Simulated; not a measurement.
# C20H4F8MnN5: results and run times by method

C20H4F8MnN5 has 38 atoms, and is taken here with a charge of −1 and with spin multiplicity 2. A run at the B2PLYP/def2-SVP level (513 basis functions) needed 13 s, on one NVIDIA H100 GPU and 2 threads of an AMD EPYC 7R13 (Zen 3), building on an earlier run. Every run below took under a minute.

Neighbour distances include: Mn–N 1.49 to 2.03 Å, C–F 1.33 Å, C–N 1.38 Å, C–C 1.37 to 1.45 Å. Single points, computed with an electronic-structure code. Settings: def2-SVP (513 functions); unrestricted; no search from other starts; density fitting. Each one ran with one NVIDIA H100 GPU and 2 threads of an AMD EPYC 7R13 (Zen 3).

| Method | Energy (hartree) | Wall time | Notes |
| --- | --- | --- | --- |
| PBE-D4 | −2984.56514 | 7.0 s | started from an earlier run |
| revPBE-D4 | −2986.23706 | 7.0 s | started from an earlier run |
| r²SCAN-D4 | −2985.74497 | 11 s | started from an earlier run |
| PBE0-D4 | −2984.50432 | 14 s |  |
| r²SCANh-D4 | −2985.59663 | 12 s | started from an earlier run |
| B2PLYP | −2984.68327 | 13 s | 38 frozen orbitals; started from an earlier run |

No ratio to PBE-D4 is drawn for the higher levels, because of different settings or a start from an earlier run. The highest filled level lies above zero in at least one run, where the extra charge is then held only by the finite basis. ⟨S²⟩ of the unrestricted determinant reaches 1.78, against 0.75 for a pure spin state.

The B2PLYP run was launched with `dft run in.yaml --threads 2 --pin off --events-out ev --progress --plain --max-ram 20480MiB --backend cuda --devices 0, --max-vram 18GiB`.

Times are wall-clock times, each measured once on a host shared with other jobs, which makes it rough. Other jobs may have used the GPU too. The times of the program are those of a development build of December 2026. The results hold for the settings shown, and need not be converged.
